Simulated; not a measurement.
# Ga20As20H2 at 4 levels of theory: results, times and hardware

The system is a slab of composition Ga20As20H2. A run at the HSE06-D3(BJ) level (42 atoms, 3×2×1 k mesh) finished in 88 s, on one NVIDIA H100 GPU and 2 threads of an AMD EPYC 7R13 (Zen 3).

Cell: 42 atoms, edges of 7.995, 11.306 and 23.495 Å, angles of 90°. Single points, run with an electronic-structure code. Settings: a 3×2×1 k mesh; no spin polarisation.

| Method | Basis | Gap (eV) | Largest force (eV/Å) | Wall time | Hardware | Notes |
| --- | --- | --- | --- | --- | --- | --- |
| PBE | PAW, 420 eV | 0.29 | 1.522 | 1.7 min | 4 threads, Arm Neoverse V1 | also forces |
| PBEsol | PAW, 420 eV | 0.26 | 1.488 | 1.8 min | 4 threads, Arm Neoverse V1 | also forces |
| r²SCAN | PAW, 500 eV | 0.52 | 1.600 | 13 s | 1 × NVIDIA H100 + 2 threads, AMD EPYC 7R13 (Zen 3) | also forces |
| HSE06-D3(BJ) | PAW, 420 eV | 0.90 | – | 88 s | 1 × NVIDIA H100 + 2 threads, AMD EPYC 7R13 (Zen 3) |  |

No ratio to PBE is drawn for r²SCAN or HSE06-D3(BJ), since the runs differ in hardware and settings. From PBE to HSE06-D3(BJ) the gap goes from 0.29 to 0.90 eV. The forces show that the atoms are well away from equilibrium.

Each time is the wall time of a single run on a host shared with other jobs, which makes it rough. Other jobs may have used the GPU too. The times of the program are those of a development build of December 2026. Gaps lie between the cell's highest filled and lowest empty level on the k mesh. Results belong to these settings; their convergence is not shown here.
